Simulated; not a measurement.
Timings for Si2H3Cl: PBE, CCSD(T) and more

Si2H3Cl has 6 atoms, and is taken here as neutral and with spin multiplicity 1. A run at the CCSD(T)/def2-SVP level (69 basis functions) needed 0.54 s, on 1 thread of an AMD EPYC 9R45 (Zen 5). Every run below took under ten seconds.

Neighbour distances: Si–Cl 2.11 Å, Si–Si 2.42 Å, Si–H 1.50 Å. Single points, run with an electronic-structure code. Settings: def2-SVP (69 functions). Hardware for each run: 1 thread of an AMD EPYC 9R45 (Zen 5).

Method   Energy (hartree)  Correlation energy (hartree)  Wall time  Notes
PBE      −1040.15156       –                             0.44 s
SVWN5    −1036.82193       –                             0.26 s
r²SCAN   −1040.55830       –                             0.98 s
HF       −1038.76946       –                             0.18 s
B3LYP    −1040.70002       –                             0.56 s
PBE0-D4  −1040.25081       –                             0.54 s
ωB97M-V  −1040.57467       –                             2.4 s
B2PLYP   −1040.23516       –                             0.98 s     15 frozen orbitals
MP2      −1039.08018       −0.31073                      0.26 s     15 frozen orbitals
RPA@PBE  −1039.31936       −0.58284                      0.68 s     15 frozen orbitals
CCSD(T)  −1039.14147       −0.37202                      0.54 s     15 frozen orbitals

No ratio to PBE is drawn for the higher levels, because of different settings or a very short run. MP2 gives 84 % of the correlation energy of CCSD(T).

The CCSD(T) run was launched with:
    dft run molecule.yaml --threads 1 --pin off --max-ram 3480MiB --events-out events.jsonl --progress --plain --runs-dir runs

Each time is the wall time of a single run on a shared host, where other jobs can slow it. The program was a development build of December 2026, and later builds may differ in speed. Unless noted, its times include a search for a lower state from other starts. The results hold for the settings shown, and need not be converged.
